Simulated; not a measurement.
The cost of calculations on C4H6BNO

C4H6BNO (SMILES BC1CC(C#N)O1) has 13 atoms, and is taken here as neutral and with spin multiplicity 1. A run at the CCSD(T)/def2-SVP level (128 basis functions) finished in 24 s, on 2 threads of an Intel Xeon Platinum 8259CL (Cascade Lake). Every run below took under a minute.

Neighbour distances include: C–O 1.43 to 1.46 Å, C–N 1.16 Å, C–C 1.47 to 1.55 Å, B–C 1.55 Å. Single points, computed with an electronic-structure code. Hardware for each run: 2 threads of an Intel Xeon Platinum 8259CL (Cascade Lake).

Method   Basis                       Energy (hartree)  Correlation energy (hartree)  Wall time  Notes
MP2      def2-TZVPP (301 functions)  −310.15498        −1.15822                      12 s       7 frozen orbitals
CCSD(T)  def2-SVP (128 functions)    −309.67136        −1.02970                      24 s       7 frozen orbitals

No ratio is drawn from the two times, since the runs differ in settings.

Another geometry was used too. Neighbour distances include: C–O 1.43 to 1.45 Å, C–N 1.14 Å, C–C 1.45 to 1.55 Å, B–C 1.57 Å. Single point, run with an electronic-structure code. Settings: def2-SVP (128 functions); no search from other starts. r²SCAN-D4 took 2.4 s on 2 threads of an Intel Xeon Platinum 8259CL (Cascade Lake). Result: energy −310.34493 hartree, HOMO–LUMO gap 3.93 eV.

The CCSD(T)/def2-SVP run was launched with:
    dft run input.yaml --threads 2 --pin off --max-ram 5220MiB --events-out events.jsonl --progress --plain --runs-dir runs

Times are wall-clock times, each measured once on a host shared with other jobs, which makes it rough. The program was a development build of December 2026, and later builds may differ in speed. Unless noted, its times include a search for a lower state from other starts. The results hold for the settings shown, and need not be converged.
